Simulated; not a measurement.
# Timings for Cu3: PBE, PBE0 and more

Cu3 has 3 atoms, and is taken here with a charge of +1 and with spin multiplicity 3, which need not be its ground state. A run at the PBE0-D4/def2-TZVP level (135 basis functions) needed 14 s, on 4 threads of an Arm Neoverse V1.

Neighbour distances: Cu–Cu 2.29 to 2.48 Å. Single points, computed with an electronic-structure code. Settings: def2-TZVP (135 functions); unrestricted; no search from other starts. Each run used 4 threads of an Arm Neoverse V1.

| Method | Energy (hartree) | Wall time | Notes |
| --- | --- | --- | --- |
| PBE-D4 | −4920.54878 | 12 s | started from an earlier run |
| r²SCAN-D4 | −4921.22723 | 19 s | started from an earlier run |
| PBE0-D4 | −4920.51849 | 14 s |  |

No ratio to PBE-D4 is drawn for r²SCAN-D4 or PBE0-D4, because of different settings or a start from an earlier run.

The PBE0-D4 run was launched with `dft run in.yaml --threads 4 --pin off --events-out ev --progress --plain --max-ram 3916MiB`.

Each time is the wall time of a single run on a shared host, where other jobs can slow it. The program was a development build of December 2026, and later builds may differ in speed. The results hold for the settings shown, and need not be converged.
